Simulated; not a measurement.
# C2H5F2Ga: results and run times by method

C2H5F2Ga (SMILES [CH3][GaH][CH](F)F) has 10 atoms, and is taken here as neutral and with spin multiplicity 1. A run at the CCSD(T)/def2-SVP level (113 basis functions) took 41 s, on 2 threads of an AMD EPYC (Zen 3). Every run below took under a minute.

Neighbour distances: Ga–C 1.97 to 2.03 Å, C–F 1.37 to 1.38 Å, Ga–H 1.58 Å, C–H 1.10 to 1.11 Å. Single points, run with an electronic-structure code. Hardware for each run: 2 threads of an AMD EPYC (Zen 3).
- MP2 (def2-TZVPP, 242 functions; 13 frozen orbitals): 17 s; energy −2201.93595 hartree, correlation energy −1.07187 hartree
- CCSD(T) (def2-SVP, 113 functions; 13 frozen orbitals): 41 s; energy −2201.18768 hartree, correlation energy −0.91143 hartree

No ratio is drawn from the two times, since the runs differ in settings.

Another geometry was used too. Neighbour distances: Ga–C 2.02 to 2.05 Å, C–F 1.38 to 1.43 Å, Ga–H 1.57 Å, C–H 1.09 to 1.10 Å. Single point, run with an electronic-structure code. Settings: def2-SVP (113 functions); no search from other starts. r²SCAN-D4 took 5.7 s on 2 threads of an AMD EPYC (Zen 3). Result: energy −2203.11682 hartree, HOMO–LUMO gap 4.86 eV.

The CCSD(T)/def2-SVP run was launched with `dft run input.yaml --threads 2 --pin off --max-ram 5220MiB --events-out events.jsonl --progress --plain --runs-dir runs`.

Times are wall-clock times, each measured once on a host shared with other jobs, which makes it rough. The times of the program are those of a development build of December 2026. Unless noted, its times include a search for a lower state from other starts. The results hold for the settings shown, and need not be converged.
